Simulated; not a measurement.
C6H16F2N2Ti: results and run times by method

C6H16F2N2Ti (SMILES CC(C)[NH][Ti]([F])([F])[NH]C(C)C) has 27 atoms, and is taken here as neutral and with spin multiplicity 1. A run at the CCSD(T)/def2-TZVPP level (598 basis functions) finished in 1.8 min, on one NVIDIA H100 GPU and 11 threads of an AMD EPYC 7R13 (Zen 3). Every run below took under five minutes.

Neighbour distances include: Ti–F 1.77 Å, Ti–N 1.87 Å, C–N 1.45 Å, C–C 1.52 Å. Single points, run with an electronic-structure code. Hardware for each run: one NVIDIA H100 GPU and 11 threads of an AMD EPYC 7R13 (Zen 3).

Method        Basis                        Energy (hartree)  Correlation energy (hartree)  HOMO–LUMO gap (eV)  Dipole (D)  Wall time  Notes
BLYP-D4       def2-TZVPP (598 functions)   −1397.28754       –                             2.60                –           2.1 s
revPBE-D4     def2-TZVPP (598 functions)   −1397.18977       –                             2.63                –           2.3 s
B97M-V        def2-TZVPP (598 functions)   −1397.09852       –                             3.07                –           3.4 s
r²SCAN-D4     def2-TZVPP (598 functions)   −1397.08716       –                             2.98                3.16        3.0 s      also forces
CAM-B3LYP-D4  def2-TZVPP (598 functions)   −1397.20442       –                             7.48                –           2.7 s
HSE06-D4      def2-TZVPP (598 functions)   −1396.55074       –                             4.20                –           2.6 s
PBE0-D4       def2-TZVPP (598 functions)   −1396.58931       –                             4.98                –           2.4 s
B2PLYP        def2-TZVPP (598 functions)   −1396.80326       –                             –                   –           4.4 s      15 frozen orbitals
MP2           def2-QZVPP (1143 functions)  −1395.77459       −2.60663                      –                   –           7.5 s      15 frozen orbitals
RPA@PBE       def2-TZVPP (598 functions)   −1396.82083       −3.87262                      –                   –           5.5 s      15 frozen orbitals
CCSD(T)       def2-TZVPP (598 functions)   −1395.72960       −2.60191                      –                   –           1.8 min    15 frozen orbitals

No ratio to BLYP-D4/def2-TZVPP is drawn for the higher levels, because of different settings or a GPU on a shared host.

The CCSD(T)/def2-TZVPP run was launched with:
    dft run in.yaml --threads 11 --pin off --events-out ev --progress --plain --max-ram 110592MiB --backend cuda --devices 0, --max-vram 75GiB

Times are wall-clock times, each measured once on a shared host, where other jobs can slow it. The program was a development build of December 2026, and later builds may differ in speed. Unless noted, its times include a search for a lower state from other starts. The results hold for the settings shown, and need not be converged.
